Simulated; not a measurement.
# How long does CCSD(T) take for MgSiH2ClF?

MgSiH2ClF has 6 atoms, and is taken here as neutral and with spin multiplicity 1. A run at the CCSD(T)/def2-TZVPP level (175 basis functions) finished in 66 s, on 2 threads of an Arm Neoverse V1.

Neighbour distances include: Si–Cl 2.31 Å, Mg–Cl 2.38 Å, Mg–Si 2.62 Å, Mg–F 1.75 Å. Single points, run with an electronic-structure code. Settings: def2-TZVPP (175 functions). Each run used 2 threads of an Arm Neoverse V1.

| Method | Energy (hartree) | Correlation energy (hartree) | HOMO–LUMO gap (eV) | Wall time | Notes |
| --- | --- | --- | --- | --- | --- |
| PBE-D4 | −1050.44100 | – | – | 2.1 s |  |
| r²SCAN-D4 | −1050.87158 | – | – | 5.5 s |  |
| B3LYP-D4 | −1051.06142 | – | – | 2.8 s |  |
| PBE0-D4 | −1050.52188 | – | 5.90 | 3.1 s |  |
| ωB97M-V | −1050.91563 | – | – | 11 s |  |
| CCSD(T) | −1049.65029 | −0.83461 | – | 66 s | 12 frozen orbitals |

On like hardware and at like settings, r²SCAN-D4 took about 2.6 times as long as PBE-D4, ωB97M-V about 5.0 times and CCSD(T) about 31 times.

The CCSD(T) run was launched with `dft run in.yaml --threads 2 --pin off --events-out ev --progress --plain --max-ram 4352MiB`.

Each time is the wall time of a single run on a host shared with other jobs, which makes it rough. The times of the program are those of a development build of December 2026. Unless noted, its times include a search for a lower state from other starts. Results belong to these settings; their convergence is not shown here.
